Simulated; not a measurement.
InSiHOBrF: results and run times by method

InSiHOBrF has 6 atoms, and is taken here as neutral and with spin multiplicity 1. A run at the r²SCAN-D4/def2-SVP level (109 basis functions) took 2.1 s, on 2 threads of an Arm Neoverse V2.

Neighbour distances include: In–Si 3.14 Å, In–O 2.22 Å, Si–Br 2.20 Å, Si–F 1.67 Å. Single points, run with an electronic-structure code. Each run used 2 threads of an Arm Neoverse V2.

Method     Basis                     Energy (hartree)  Wall time  Notes
r²SCAN-D4  def2-SVP (109 functions)  −3229.07285       2.1 s      no search from other starts; core potential
HF         STO-3G (65 functions)     −8685.68901       0.58 s

No ratio is drawn from the two times, since the runs differ in settings.

The r²SCAN-D4/def2-SVP run was launched with:
    dft run input.yaml --threads 2 --pin off --max-ram 4350MiB --events-out events.jsonl --progress --plain --runs-dir runs

Each time is the wall time of a single run on a host shared with other jobs, which makes it rough. The program was a development build of December 2026, and later builds may differ in speed. Unless noted, its times include a search for a lower state from other starts. The results hold for the settings shown, and need not be converged.
